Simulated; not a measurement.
# What r²SCAN and CCSD(T) cost for AlSi2H4F

AlSi2H4F (SMILES [F][Al]1[SiH2][SiH2]1) has 8 atoms, and is taken here as neutral and with spin multiplicity 1. A run at the CCSD(T)/def2-SVP level (88 basis functions) finished in 11 s, on 1 thread of an Intel Xeon at 2.5 GHz (Skylake/Cascade Lake). Every run below took under a minute.

Neighbour distances: Si–Si 2.42 Å, Al–Si 2.42 Å, Al–F 1.68 Å, Si–H 1.51 Å. Single points, run with an electronic-structure code. Each run used 1 thread of an Intel Xeon at 2.5 GHz (Skylake/Cascade Lake).
- MP2 (def2-TZVPP, 213 functions; 16 frozen orbitals): 17 s; energy −922.20471 hartree, correlation energy −0.56714 hartree
- CCSD(T) (def2-SVP, 88 functions; 16 frozen orbitals): 11 s; energy −921.72042 hartree, correlation energy −0.49966 hartree

No ratio is drawn from the two times, since the runs differ in settings.

Another geometry was used too. Neighbour distances: Si–Si 2.50 Å, Al–Si 2.46 Å, Al–F 1.68 Å, Si–H 1.49 Å. Single point, run with an electronic-structure code. Settings: def2-SVP (88 functions); no search from other starts. r²SCAN-D4 took 4.2 s on 1 thread of an Intel Xeon at 2.5 GHz (Skylake/Cascade Lake). Result: energy −923.21756 hartree, HOMO–LUMO gap 2.80 eV.

The CCSD(T)/def2-SVP run was launched with `dft run input.yaml --threads 1 --pin off --max-ram 2610MiB --events-out events.jsonl --progress --plain --runs-dir runs`.

Times are wall-clock times, each measured once on a shared host, where other jobs can slow it. The times of the program are those of a development build of December 2026. Unless noted, its times include a search for a lower state from other starts. The results hold for the settings shown, and need not be converged.
